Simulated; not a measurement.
# Timings for GaBH2OF: HF and r²SCAN

GaBH2OF (SMILES B[O][Ga+][F]) has 6 atoms, and is taken here with a charge of +1 and with spin multiplicity 1. A run at the r²SCAN-D4/def2-SVP level (84 basis functions) took 4.2 s, on 1 thread of an Intel Xeon Platinum 8259CL (Cascade Lake).

Neighbour distances: Ga–F 1.78 Å, Ga–O 2.08 Å, B–O 1.25 Å, B–H 1.18 to 1.19 Å. Single points, run with an electronic-structure code. Each one ran with 1 thread of an Intel Xeon Platinum 8259CL (Cascade Lake).
- r²SCAN-D4 (def2-SVP, 84 functions; no search from other starts): 4.2 s; energy −2125.16988 hartree, HOMO–LUMO gap 1.65 eV
- HF (STO-3G, 35 functions): 0.67 s; energy −2098.05449 hartree

No ratio is drawn from the two times, since the runs differ in settings.

The r²SCAN-D4/def2-SVP run was launched with `dft run input.yaml --threads 1 --pin off --max-ram 2610MiB --events-out events.jsonl --progress --plain --runs-dir runs`.

Times are wall-clock times, each measured once on a shared host, where other jobs can slow it. The times of the program are those of a development build of December 2026. Unless noted, its times include a search for a lower state from other starts. Results belong to these settings; their convergence is not shown here.
